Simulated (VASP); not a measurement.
Na4Hf2Ge3O12: results and run times by method

The system is a periodic cell of composition Na4Hf2Ge3O12. A run at the r²SCAN level (42 atoms, 3×3×3 k mesh) needed 6.1 min in VASP, on one NVIDIA H100 GPU and 4 MPI ranks on an AMD EPYC 7R13 (Zen 3). Every run below took under ten minutes.

Cell: 42 atoms, space group R-3c, edges of 9.189 Å, angles of 61.8°, 13.59 Å³ per atom. Single points with forces, stress and field gradients, computed with VASP 6.6.1. Settings: a 3×3×3 k mesh; no spin polarisation.

Method  Basis                                Gap (eV)  Pressure (GPa)  Largest force (eV/Å)  Wall time  Hardware
PBE     PAW (Ge_d, Hf_pv, Na_pv, O), 520 eV  3.85      4.7             0.265                 2.4 min    1 × NVIDIA H100 + 1 MPI rank, AMD EPYC 7R13 (Zen 3)
r²SCAN  PAW (Ge_d, Hf_pv, Na_pv, O), 580 eV  4.44      0.1             0.038                 6.1 min    1 × NVIDIA H100 + 4 MPI ranks, AMD EPYC 7R13 (Zen 3)

No ratio is drawn from the two times, since the runs differ in hardware and settings. The time of r²SCAN includes a first step with PBE, which took 2.1 min. A busy host probably lengthened the run of r²SCAN.

Each step of the r²SCAN run was launched with:
    mpirun -np 4 vasp_std > vasp.out

Times are wall-clock times, each measured once on a host shared with other jobs, which makes it rough. Other jobs may have used the GPU too. Gaps are read on the k mesh, which can miss the band edges. Results belong to these settings; their convergence is not shown here.
